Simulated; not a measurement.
The cost of calculations on CH7NOSSi2

CH7NOSSi2 (SMILES O=C[SiH](S)N[SiH3]) has 13 atoms, and is taken here as neutral and with spin multiplicity 1. A run at the CCSD(T)/def2-SVP level (131 basis functions) took 8.1 s, on 2 threads of an Intel Xeon 6975P-C (Granite Rapids).

Neighbour distances include: Si–S 2.17 Å, Si–N 1.73 to 1.78 Å, Si–C 1.93 Å, C–O 1.22 Å. Single points, computed with an electronic-structure code. Each run used 2 threads of an Intel Xeon 6975P-C (Granite Rapids).

Method   Basis                       Energy (hartree)  Correlation energy (hartree)  Wall time  Notes
MP2      def2-TZVPP (317 functions)  −1147.84363       −1.02108                      8.1 s      18 frozen orbitals
CCSD(T)  def2-SVP (131 functions)    −1147.16846       −0.89805                      8.1 s      18 frozen orbitals

No ratio is drawn from the two times, since the runs differ in settings.

Another geometry was used too. Neighbour distances include: Si–S 2.16 Å, Si–N 1.70 to 1.76 Å, Si–C 1.91 Å, C–O 1.20 Å. Single point, computed with an electronic-structure code. Settings: def2-SVP (131 functions); no search from other starts. r²SCAN-D4 took 1.5 s on 2 threads of an Intel Xeon 6975P-C (Granite Rapids). Result: energy −1148.90743 hartree, HOMO–LUMO gap 3.22 eV.

The CCSD(T)/def2-SVP run was launched with:
    dft run input.yaml --threads 2 --pin off --max-ram 5220MiB --events-out events.jsonl --progress --plain --runs-dir runs

Times are wall-clock times, each measured once on a host shared with other jobs, which makes it rough. The times of the program are those of a development build of December 2026. Unless noted, its times include a search for a lower state from other starts. The results hold for the settings shown, and need not be converged.
